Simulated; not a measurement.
# The cost of calculations on TaH4

The system is a crystal of composition TaH4. A run at the r²SCAN level (10 atoms, 10×10×10 k mesh) took 14 s, on 1 thread of an AMD EPYC 9R45 (Zen 5).

Cell: 10 atoms, space group Immm, edges of 4.705 Å, angles of 137.3°, 103.6° and 91.7°, 6.53 Å³ per atom. Single points with forces and stress, computed with an electronic-structure code. Settings: a 10×10×10 k mesh; no spin polarisation. Each one ran with 1 thread of an AMD EPYC 9R45 (Zen 5).

| Method | Basis | Gap (eV) | Pressure (GPa) | Largest force (eV/Å) | Wall time | Notes |
| --- | --- | --- | --- | --- | --- | --- |
| PBE | PAW, 420 eV | none | 0.0 | 0.002 | 2.0 min | also bands on a path, DOS, Bader charges, populations and fields on a grid |
| r²SCAN | PAW, 500 eV | none | −2.6 | 0.162 | 14 s |  |

No cost ratio is given, since the runs differ in settings.

The r²SCAN run was launched with `dft run input.yaml --threads 1 --pin off --max-ram 2560MiB --backend cpu --events-out ev --progress --plain --runs-dir out`.

Each time is the wall time of a single run on a host shared with other jobs, which makes it rough. The times of the program are those of a development build of December 2026. The results hold for the settings shown, and need not be converged.
